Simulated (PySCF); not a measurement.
What LDA and PBE0 cost for C3H7O2

C3H7O2 (SMILES COCC[O-]) has 12 atoms, and is taken here with a charge of −1 and with spin multiplicity 1. An NMR calculation at the PBE0/pcSseg-1 level (120 basis functions) took 12 s in PySCF, on 1 thread of an Arm Neoverse V1.

Neighbour distances: C–O 1.31 to 1.42 Å, C–C 1.57 Å, C–H 1.09 to 1.15 Å. NMR calculations, computed with PySCF 2.14.0 (with in-house routines). Settings: density fitting.

Method  Basis                         Mean C shielding (ppm)  Mean H shielding (ppm)  HOMO–LUMO gap (eV)  Wall time  Hardware                   Notes
LDA     aug-pcSseg-1 (193 functions)  96.4                    25.66                   2.61                9.1 s      1 thread, Arm Neoverse V2  continuum solvent, benzene
B97-D   6-31G-J (88 functions)        109.9                   28.26                   4.66                13 s       1 thread, Arm Neoverse V1  also field gradients and a triplet excitation
PBE0    pcSseg-1 (120 functions)      106.2                   26.93                   5.58                12 s       1 thread, Arm Neoverse V1  also field gradients and fields on a grid

No ratio to LDA/aug-pcSseg-1 is drawn for PBE0/pcSseg-1, since the runs differ in hardware and settings.

Each time is the wall time of a single run on a host shared with other jobs, which makes it rough. Results belong to these settings; their convergence is not shown here.
